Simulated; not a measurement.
# Timings for CH2BF3O: LDA, CCSD(T) and more

CH2BF3O (SMILES OC(F)(F)BF) has 8 atoms, and is taken here as neutral and with spin multiplicity 1. A run at the CCSD(T)/def2-TZVPP level (214 basis functions) needed 2.1 min, on 4 threads of an Arm Neoverse V2. Every run below took under five minutes.

Neighbour distances include: C–F 1.37 Å, C–O 1.35 Å, B–F 1.31 Å, B–C 1.61 Å. Single points, computed with an electronic-structure code. Each one ran with 4 threads of an Arm Neoverse V2.

| Method | Basis | Energy (hartree) | Correlation energy (hartree) | HOMO–LUMO gap (eV) | Dipole (D) | Wall time | Notes |
| --- | --- | --- | --- | --- | --- | --- | --- |
| LDA | def2-TZVPP (214 functions) | −436.09814 | – | 5.11 | – | 0.85 s |  |
| revPBE-D4 | def2-TZVPP (214 functions) | −439.02410 | – | 5.39 | – | 1.4 s |  |
| B97M-V | def2-TZVPP (214 functions) | −439.03412 | – | 6.10 | – | 6.0 s |  |
| r²SCAN-D4 | def2-TZVPP (214 functions) | −438.96187 | – | 6.04 | 0.55 | 3.3 s | also forces |
| HSE06-D4 | def2-TZVPP (214 functions) | −438.69736 | – | 7.24 | – | 2.2 s |  |
| LC-ωPBE | def2-TZVPP (214 functions) | −438.90646 | – | 13.31 | – | 1.8 s |  |
| PBE0-D4 | def2-TZVPP (214 functions) | −438.71640 | – | 8.04 | – | 2.0 s |  |
| B2PLYP | def2-TZVPP (214 functions) | −438.89610 | – | – | – | 3.5 s | 6 frozen orbitals |
| MP2 | def2-QZVPP (402 functions) | −438.50768 | −1.34266 | – | – | 14 s | 6 frozen orbitals |
| RPA@PBE | def2-TZVPP (214 functions) | −438.94727 | −1.87746 | – | – | 3.7 s | 6 frozen orbitals |
| CCSD(T) | def2-TZVPP (214 functions) | −438.43403 | −1.28813 | – | – | 2.1 min | 6 frozen orbitals |

On like hardware and at like settings, B2PLYP/def2-TZVPP took about 2.5 times as long as revPBE-D4/def2-TZVPP, RPA@PBE/def2-TZVPP about 2.7 times and CCSD(T)/def2-TZVPP about 89 times. No ratio to revPBE-D4/def2-TZVPP is drawn for r²SCAN-D4/def2-TZVPP or MP2/def2-QZVPP, since the runs differ in settings.

The CCSD(T)/def2-TZVPP run was launched with `dft run in.yaml --threads 4 --pin off --events-out ev --progress --plain --max-ram 10444MiB`.

Each time is the wall time of a single run on a shared host, where other jobs can slow it. The program was a development build of December 2026, and later builds may differ in speed. Unless noted, its times include a search for a lower state from other starts. The results hold for the settings shown, and need not be converged.
